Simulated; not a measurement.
# What HF and r²SCAN cost for C4H6O2

C4H6O2 (SMILES CC(=C=O)CO) has 12 atoms, and is taken here as neutral and with spin multiplicity 1. A run at the r²SCAN-D4/def2-SVP level (114 basis functions) took 1.4 s, on 4 threads of an Arm Neoverse V1. Every run below took under ten seconds.

Neighbour distances: C–O 1.17 to 1.40 Å, C–C 1.30 to 1.52 Å, O–H 0.96 Å, C–H 1.09 to 1.10 Å. Single points, computed with an electronic-structure code. Each run used 4 threads of an Arm Neoverse V1.

| Method | Basis | Energy (hartree) | Wall time | Notes |
| --- | --- | --- | --- | --- |
| r²SCAN-D4 | def2-SVP (114 functions) | −306.04084 | 1.4 s | no search from other starts |
| HF | STO-3G (36 functions) | −300.71463 | 0.14 s |  |

No cost ratio is given, since the runs differ in settings.

The r²SCAN-D4/def2-SVP run was launched with `dft run input.yaml --threads 4 --pin off --max-ram 8700MiB --events-out events.jsonl --progress --plain --runs-dir runs`.

Each time is the wall time of a single run on a host shared with other jobs, which makes it rough. The program was a development build of December 2026, and later builds may differ in speed. Unless noted, its times include a search for a lower state from other starts. The results hold for the settings shown, and need not be converged.
